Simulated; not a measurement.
# MgC2N2H8S2O4: results and run times by method

The system is a periodic cell of composition MgC2N2H8S2O4. A run at the r²SCAN level (38 atoms, 4×3×4 k mesh) needed 2.0 min, on 1 thread of an AMD EPYC 9R14 (Zen 4). Every run below took under five minutes.

Cell: 38 atoms, space group P2_1/c, edges of 7.979, 9.092 and 7.593 Å, angles of 90°, 115.3° and 90°, 13.11 Å³ per atom. Single points with forces, stress, populations, fields on a grid and field gradients, run with an electronic-structure code. Settings: a 4×3×4 k mesh; no spin polarisation. Each one ran with 1 thread of an AMD EPYC 9R14 (Zen 4).
- PBE (plane waves to 420 eV with PAW): 77 s; gap 4.30 eV, pressure 0.0 GPa, largest force 0.556 eV/Å
- r²SCAN (plane waves to 500 eV with PAW): 2.0 min; gap 4.73 eV, pressure −2.3 GPa, largest force 1.122 eV/Å

No cost ratio is given, since the runs differ in settings. The forces show that the atoms are well away from equilibrium.

The r²SCAN run was launched with `dft run input.yaml --threads 1 --pin off --max-ram 2560MiB --backend cpu --events-out ev --progress --plain --runs-dir out`.

Times are wall-clock times, each measured once on a host shared with other jobs, which makes it rough. The times of the program are those of a development build of December 2026. Gaps are read on the k mesh, which can miss the band edges. Results belong to these settings; their convergence is not shown here.
